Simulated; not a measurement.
# The cost of calculations on CH5F3InN

CH5F3InN has 11 atoms, and is taken here with a charge of +1 and with spin multiplicity 2. A run at the ωB97X/STO-3G level (57 basis functions) needed 75 s, on 4 threads of an Arm Neoverse V1. Every run below took under five minutes.

Neighbour distances include: In–F 1.95 Å, In–N 2.26 Å, C–N 1.48 Å, N–H 1.02 Å. Single points, run with an electronic-structure code. Settings: unrestricted. Each one ran with 4 threads of an Arm Neoverse V1.

| Method | Basis | Energy (hartree) | Wall time | Notes |
| --- | --- | --- | --- | --- |
| BLYP-D4 | def2-SVPD (181 functions) | −584.86717 | 26 s | density fitting; core potential; also forces |
| ωB97X | STO-3G (57 functions) | −6074.63885 | 75 s |  |

No ratio is drawn from the two times, since the runs differ in settings.

The ωB97X/STO-3G run was launched with `dft run in.yaml --threads 4 --pin off --events-out ev --progress --plain --max-ram 11315MiB`.

Times are wall-clock times, each measured once on a host shared with other jobs, which makes it rough. The program was a development build of December 2026, and later builds may differ in speed. Unless noted, its times include a search for a lower state from other starts. Results belong to these settings; their convergence is not shown here.
